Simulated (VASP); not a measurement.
# How long does r²SCAN take for MoBi?

The system is a crystal of composition MoBi. A run at the r²SCAN level (2 atoms, 12×12×12 k mesh) took 1.9 min in VASP, with 1 MPI rank on an Intel Xeon Platinum 8488C (Sapphire Rapids).

Cell: 2 atoms, space group Fm-3m, edges of 4.023 Å, angles of 60°, 23.01 Å³ per atom. Single points, computed with VASP 6.6.1. Settings: a 12×12×12 k mesh; no spin polarisation.

| Method | Basis | Gap (eV) | Pressure (GPa) | Wall time | Hardware | Notes |
| --- | --- | --- | --- | --- | --- | --- |
| PBE | PAW (Bi_d, Mo_sv), 400 eV | none | −0.2 | 35 s | 1 MPI rank, AMD EPYC (Zen 5) | also field gradients |
| r²SCAN | PAW (Bi_d, Mo_sv), 550 eV | none | −1.6 | 1.9 min | 1 MPI rank, Intel Xeon Platinum 8488C (Sapphire Rapids) |  |

No cost ratio is given, since the runs differ in hardware and settings. The time of r²SCAN includes a first step with PBE, which took 27 s.

Each step of the r²SCAN run was launched with `mpirun -np 1 vasp_std > vasp.out`.

Each time is the wall time of a single run on a shared host, where other jobs can slow it. Results belong to these settings; their convergence is not shown here.
